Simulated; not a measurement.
# How long does CCSD(T) take for C4H4N2O3?

C4H4N2O3 (SMILES Cc1noc(C(=O)O)n1) has 13 atoms, and is taken here as neutral and with spin multiplicity 1. A run at the CCSD(T)/def2-SVP level (146 basis functions) needed 51 s, on 4 threads of an Arm Neoverse V1. Every run below took under a minute.

Neighbour distances include: N–O 1.38 Å, C–O 1.20 to 1.34 Å, C–N 1.30 to 1.38 Å, C–C 1.49 Å. Single points, computed with an electronic-structure code. Hardware for each run: 4 threads of an Arm Neoverse V1.

| Method | Basis | Energy (hartree) | Correlation energy (hartree) | Wall time | Notes |
| --- | --- | --- | --- | --- | --- |
| MP2 | def2-TZVPP (335 functions) | −489.16724 | −1.71982 | 11 s | 9 frozen orbitals |
| CCSD(T) | def2-SVP (146 functions) | −488.33973 | −1.47060 | 51 s | 9 frozen orbitals |

No ratio is drawn from the two times, since the runs differ in settings.

Another geometry was used too. Neighbour distances include: N–O 1.35 Å, C–O 1.20 to 1.34 Å, C–N 1.30 to 1.36 Å, C–C 1.48 Å. Single point, computed with an electronic-structure code. Settings: def2-SVP (146 functions); no search from other starts. r²SCAN-D4 took 2.0 s on 4 threads of an Arm Neoverse V1. Result: energy −489.36242 hartree.

The CCSD(T)/def2-SVP run was launched with `dft run input.yaml --threads 4 --pin off --max-ram 7830MiB --events-out events.jsonl --progress --plain --runs-dir runs`.

Each time is the wall time of a single run on a shared host, where other jobs can slow it. The times of the program are those of a development build of December 2026. Unless noted, its times include a search for a lower state from other starts. The results hold for the settings shown, and need not be converged.
